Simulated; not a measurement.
# What r²SCAN and CCSD(T) cost for AgSnNH4Cl

AgSnNH4Cl has 8 atoms, and is taken here with a charge of +1 and with spin multiplicity 1. A run at the CCSD(T)/def2-SVP level (109 basis functions) finished in 20 s, on 2 threads of an Arm Neoverse V2. Every run below took under a minute.

Neighbour distances include: Sn–Cl 2.65 Å, Ag–Cl 2.41 Å, Sn–N 2.37 Å, Sn–H 1.79 Å. Single points, run with an electronic-structure code. Settings: core potential. Hardware for each run: 2 threads of an Arm Neoverse V2.

| Method | Basis | Energy (hartree) | Correlation energy (hartree) | Wall time | Notes |
| --- | --- | --- | --- | --- | --- |
| MP2 | def2-TZVPP (235 functions) | −877.04937 | −1.37533 | 5.7 s | 10 frozen orbitals |
| CCSD(T) | def2-SVP (109 functions) | −876.18768 | −0.77356 | 20 s | 10 frozen orbitals |

No cost ratio is given, since the runs differ in settings.

Another geometry was used too. Neighbour distances include: Sn–Cl 2.55 Å, Ag–Cl 2.32 Å, Sn–N 2.43 Å, Sn–H 1.84 Å. Single point, run with an electronic-structure code. Settings: def2-SVP (109 functions); no search from other starts; core potential. r²SCAN-D4 took 2.0 s on 2 threads of an Arm Neoverse V2. Result: energy −878.32954 hartree.

The CCSD(T)/def2-SVP run was launched with `dft run input.yaml --threads 2 --pin off --max-ram 4350MiB --events-out events.jsonl --progress --plain --runs-dir runs`.

Times are wall-clock times, each measured once on a host shared with other jobs, which makes it rough. The program was a development build of December 2026, and later builds may differ in speed. Unless noted, its times include a search for a lower state from other starts. The results hold for the settings shown, and need not be converged.
